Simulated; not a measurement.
# What r²SCAN and CCSD(T) cost for C6H3N3

C6H3N3 (SMILES N#CC1=C(C#N)N=CC1) has 12 atoms, and is taken here as neutral and with spin multiplicity 1. A run at the CCSD(T)/def2-SVP level (141 basis functions) needed 37 s, on 4 threads of an Arm Neoverse V1. Every run below took under a minute.

Neighbour distances: C–N 1.16 to 1.41 Å, C–C 1.37 to 1.50 Å, C–H 1.09 to 1.11 Å. Single points, run with an electronic-structure code. Hardware for each run: 4 threads of an Arm Neoverse V1.
- PBE0 (def2-SVPD, 204 functions; also forces): 6.0 s; energy −393.88997 hartree, HOMO–LUMO gap 4.94 eV, dipole 6.69 D
- MP2 (def2-TZVPP, 321 functions; 9 frozen orbitals): 14 s; energy −393.87137 hartree, correlation energy −1.48666 hartree
- CCSD(T) (def2-SVP, 141 functions; 9 frozen orbitals): 37 s; energy −393.25314 hartree, correlation energy −1.31517 hartree

No ratio to PBE0/def2-SVPD is drawn for MP2/def2-TZVPP or CCSD(T)/def2-SVP, since the runs differ in settings.

Another geometry was used too. Neighbour distances: C–N 1.15 to 1.39 Å, C–C 1.37 to 1.50 Å, C–H 1.07 to 1.09 Å. Single point, run with an electronic-structure code. Settings: def2-SVP (141 functions); no search from other starts. r²SCAN-D4 took 2.5 s on 4 threads of an Arm Neoverse V1. Result: energy −394.10419 hartree.

The CCSD(T)/def2-SVP run was launched with `dft run input.yaml --threads 4 --pin off --max-ram 7830MiB --events-out events.jsonl --progress --plain --runs-dir runs`.

Each time is the wall time of a single run on a host shared with other jobs, which makes it rough. The program was a development build of December 2026, and later builds may differ in speed. Unless noted, its times include a search for a lower state from other starts. Results belong to these settings; their convergence is not shown here.
